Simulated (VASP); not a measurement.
# Cd3O at 2 levels of theory: results, times and hardware

The system is a crystal of composition Cd3O. A run at the r²SCAN level (8 atoms, 4×4×4 k mesh) finished in 3.7 min in VASP, with 1 MPI rank on an Intel Xeon 6975P-C (Granite Rapids). Every run below took under five minutes.

Cell: 8 atoms, space group Pm-3n, edges of 5.474 Å, angles of 90°, 20.50 Å³ per atom. Single points, computed with VASP 6.6.1. Settings: a 4×4×4 k mesh; no spin polarisation. Each run used 1 MPI rank on an Intel Xeon 6975P-C (Granite Rapids).

| Method | Basis | Gap (eV) | Pressure (GPa) | Wall time |
| --- | --- | --- | --- | --- |
| PBE | PAW (Cd, O), 600 eV | none | −3.7 | 68 s |
| r²SCAN | PAW (Cd, O), 660 eV | none | −6.3 | 3.7 min |

No cost ratio is given, since the runs differ in settings. The time of r²SCAN includes a first step with PBE, which took 70 s.

Each step of the r²SCAN run was launched with `mpirun -np 1 vasp_std > vasp.out`.

Each time is the wall time of a single run on a host shared with other jobs, which makes it rough. The results hold for the settings shown, and need not be converged.
